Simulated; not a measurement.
# What PBE and CCSD(T) cost for KGeH4

KGeH4 has 6 atoms, and is taken here with a charge of +1 and with spin multiplicity 1. A run at the CCSD(T)/def2-TZVPPD level (158 basis functions) needed 28 s, on 2 threads of an Arm Neoverse V1. Every run below took under a minute.

Neighbour distances: Ge–H 1.53 to 1.56 Å, K–H 2.88 Å. Single points, computed with an electronic-structure code. Each one ran with 2 threads of an Arm Neoverse V1.

| Method | Basis | Energy (hartree) | Correlation energy (hartree) | HOMO–LUMO gap (eV) | Wall time | Notes |
| --- | --- | --- | --- | --- | --- | --- |
| BLYP-D4 | def2-TZVPPD (158 functions) | −2679.19338 | – | – | 2.6 s |  |
| PBE-D4 | def2-TZVPPD (158 functions) | −2678.59854 | – | – | 2.0 s |  |
| B97M-V | def2-TZVPPD (158 functions) | −2678.60908 | – | – | 9.5 s |  |
| r²SCAN-D4 | def2-TZVPPD (158 functions) | −2679.09768 | – | – | 4.0 s |  |
| HF | STO-3G (35 functions) | −2647.09251 | – | – | 0.15 s |  |
| B3LYP-D4 | def2-TZVPPD (158 functions) | −2679.21741 | – | – | 3.0 s |  |
| HSE06-D4 | def2-TZVPPD (158 functions) | −2678.70026 | – | – | 2.9 s |  |
| PBE0-D4 | def2-TZVPPD (158 functions) | −2678.70897 | – | 7.76 | 2.5 s |  |
| B2PLYP | def2-TZVPPD (158 functions) | −2678.62173 | – | – | 4.6 s | 14 frozen orbitals |
| MP2 | def2-QZVPPD (297 functions) | −2677.48881 | −0.74303 | – | 10 s | 14 frozen orbitals |
| CCSD(T) | def2-TZVPPD (158 functions) | −2677.16716 | −0.47486 | – | 28 s | 14 frozen orbitals |

On like hardware and at like settings, PBE0-D4/def2-TZVPPD took about 1.2 times as long as PBE-D4/def2-TZVPPD, B2PLYP/def2-TZVPPD about 2.2 times and CCSD(T)/def2-TZVPPD about 13 times. No ratio to PBE-D4/def2-TZVPPD is drawn for MP2/def2-QZVPPD, since the runs differ in settings.

The CCSD(T)/def2-TZVPPD run was launched with `dft run in.yaml --threads 2 --pin off --events-out ev --progress --plain --max-ram 5222MiB`.

Times are wall-clock times, each measured once on a shared host, where other jobs can slow it. The times of the program are those of a development build of December 2026. Unless noted, its times include a search for a lower state from other starts. The results hold for the settings shown, and need not be converged.
